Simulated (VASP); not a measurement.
# Timings for Al24SbN23: PBE and r²SCAN

The system is a supercell of composition Al24SbN23. A run at the r²SCAN level (48 atoms, 3×4×2 k mesh) finished in 8.5 min in VASP, on one NVIDIA H100 GPU and 4 MPI ranks on an AMD EPYC 7R13 (Zen 3).

Cell: 48 atoms, edges of 9.339, 6.226 and 9.962 Å, angles of 90°, 90° and 120°, 10.45 Å³ per atom. Single points with forces and stress, run with VASP 6.6.1. Settings: a 3×4×2 k mesh; no spin polarisation.
- PBE (plane waves to 520 eV with PAW (Al, N, Sb); also fields on a grid): 39 min with 1 MPI rank on a virtual AMD Turin; gap 1.50 eV, pressure 13.5 GPa, largest force 0.092 eV/Å
- r²SCAN (plane waves to 580 eV with PAW (Al, N, Sb); also field gradients): 8.5 min on one NVIDIA H100 GPU and 4 MPI ranks on an AMD EPYC 7R13 (Zen 3); gap 2.00 eV, pressure 9.2 GPa, largest force 0.155 eV/Å

No ratio is drawn from the two times, since the runs differ in hardware and settings. The time of r²SCAN includes a first step with PBE, which took 3.2 min. A busy host probably lengthened the runs of PBE and r²SCAN.

Each step of the r²SCAN run was launched with `mpirun -np 4 vasp_std > vasp.out`.

Each time is the wall time of a single run on a host shared with other jobs, which makes it rough. Other jobs may have used the GPU too. Gaps lie between the cell's highest filled and lowest empty level on the k mesh. The results hold for the settings shown, and need not be converged.
